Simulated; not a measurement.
# C2H4InNO at 8 levels of theory: results, times and hardware

C2H4InNO (SMILES [CH]1=NC[O][InH]1) has 9 atoms, and is taken here as neutral and with spin multiplicity 1. A run at the CCSD(T)/def2-TZVPP level (230 basis functions) took 3.1 min, on 4 threads of an Arm Neoverse V1. Every run below took under five minutes.

Neighbour distances include: In–O 2.02 Å, In–C 2.15 Å, C–O 1.37 Å, C–N 1.26 to 1.46 Å. Single points, computed with an electronic-structure code. Settings: core potential. Each run used 4 threads of an Arm Neoverse V1.

| Method | Basis | Energy (hartree) | Correlation energy (hartree) | HOMO–LUMO gap (eV) | Dipole (D) | Wall time | Notes |
| --- | --- | --- | --- | --- | --- | --- | --- |
| PBE-D4 | def2-TZVPP (230 functions) | −398.54830 | – | 3.06 | 2.15 | 2.7 s | also forces |
| r²SCAN-D4 | def2-TZVPP (230 functions) | −398.74016 | – | 3.45 | 2.36 | 5.5 s | also forces |
| B3LYP-D4 | def2-TZVPP (230 functions) | −398.85842 | – | 4.55 | 2.62 | 4.8 s | also forces |
| PBE0-D4 | def2-TZVPP (230 functions) | −398.54516 | – | 4.99 | – | 3.0 s |  |
| ωB97X-V | def2-TZVPP (230 functions) | −398.68913 | – | 9.03 | – | 8.0 s |  |
| B2PLYP | def2-TZVPP (230 functions) | −398.40405 | – | – | – | 6.5 s | 8 frozen orbitals |
| MP2 | def2-QZVPP (430 functions) | −397.92233 | −1.28903 | – | – | 23 s | 8 frozen orbitals |
| CCSD(T) | def2-TZVPP (230 functions) | −397.72576 | −1.10355 | – | – | 3.1 min | 8 frozen orbitals |

With matching settings and hardware, r²SCAN-D4/def2-TZVPP took about 2.1 times as long as PBE-D4/def2-TZVPP, and B3LYP-D4/def2-TZVPP about 1.8 times. No ratio to PBE-D4/def2-TZVPP is drawn for the other higher levels, since the runs differ in settings.

The CCSD(T)/def2-TZVPP run was launched with `dft run in.yaml --threads 4 --pin off --events-out ev --progress --plain --max-ram 10444MiB`.

Times are wall-clock times, each measured once on a host shared with other jobs, which makes it rough. The program was a development build of December 2026, and later builds may differ in speed. Unless noted, its times include a search for a lower state from other starts. The results hold for the settings shown, and need not be converged.
